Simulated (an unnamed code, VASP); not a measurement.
# Zn3P at 5 levels of theory: results, times and hardware

The system is a crystal of composition Zn3P. A run at the HSE06 level (4 atoms, 4×4×4 k mesh) took 9.0 s in the unnamed code, on 2 threads of an AMD EPYC 9R45 (Zen 5).

Cell: 4 atoms, space group Pm-3m, edges of 3.976 Å, angles of 90°, 15.71 Å³ per atom. Single points with forces and stress, run with the unnamed code. Settings: no spin polarisation.

| Method | Basis | k mesh | Gap (eV) | Pressure (GPa) | Wall time | Hardware | Notes |
| --- | --- | --- | --- | --- | --- | --- | --- |
| PBE | PAW, 420 eV | 7×7×7 | none | −0.9 | 1.2 s | 2 threads, Arm Neoverse V1 |  |
| r²SCAN | PAW, 500 eV | 4×4×4 | none | −3.6 | 2.4 s | 2 threads, Intel Xeon Platinum 8488C (Sapphire Rapids) |  |
| HSE06 | PAW, 420 eV | 4×4×4 | none | −1.0 | 9.0 s | 2 threads, AMD EPYC 9R45 (Zen 5) | also DOS |
| PBE0 | PAW, 420 eV | 4×4×4 | none | −1.3 | 11 s | 2 threads, AMD EPYC 9R45 (Zen 5) | also DOS |

No ratio to PBE is drawn for r²SCAN, HSE06 or PBE0, since the runs differ in hardware and settings.

The cell is the same as above. Single points, computed with VASP 6.6.1. Settings: plane waves to 520 eV with PAW (P, Zn); a 4×4×4 k mesh; no spin polarisation.

| Method | Gap (eV) | Pressure (GPa) | Hardware | Notes |
| --- | --- | --- | --- | --- |
| revPBE | none | 1.4 | 1 MPI rank, AMD EPYC 9R45 (Zen 5) | also fields on a grid |
| r²SCAN | none | −3.5 | 1 MPI rank, AMD EPYC 9R45 (Zen 5) | also fields on a grid |
| HSE06 | none | −1.0 | 1 MPI rank, AMD EPYC (Zen 5) |  |

The HSE06 (unnamed code) run was launched with `dft run input.yaml --threads 2 --pin off --max-ram 5632MiB --backend cpu --events-out ev --progress --plain --runs-dir out`.

Times are wall-clock times, each measured once on a shared host, where other jobs can slow it. The times of the unnamed code are those of a development build of December 2026. Results belong to these settings; their convergence is not shown here.
